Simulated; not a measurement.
# GaBHCl2F: results and run times by method

GaBHCl2F (SMILES [F][Ga]([Cl])[BH]Cl) has 6 atoms, and is taken here as neutral and with spin multiplicity 1. A run at the r²SCAN-D4/def2-SVP level (101 basis functions) took 3.3 s, on 1 thread of an Arm Neoverse V1. Every run below took under ten seconds.

Neighbour distances include: Ga–Cl 2.11 Å, Ga–F 1.79 Å, Ga–B 2.11 Å, B–Cl 1.65 Å. Single points, computed with an electronic-structure code. Each one ran with 1 thread of an Arm Neoverse V1.

| Method | Basis | Energy (hartree) | HOMO–LUMO gap (eV) | Wall time | Notes |
| --- | --- | --- | --- | --- | --- |
| r²SCAN-D4 | def2-SVP (101 functions) | −2969.90823 | 3.37 | 3.3 s | no search from other starts |
| HF | STO-3G (47 functions) | −2933.11491 | – | 0.52 s |  |

No cost ratio is given, since the runs differ in settings.

The r²SCAN-D4/def2-SVP run was launched with `dft run input.yaml --threads 1 --pin off --max-ram 2610MiB --events-out events.jsonl --progress --plain --runs-dir runs`.

Each time is the wall time of a single run on a host shared with other jobs, which makes it rough. The times of the program are those of a development build of December 2026. Unless noted, its times include a search for a lower state from other starts. The results hold for the settings shown, and need not be converged.
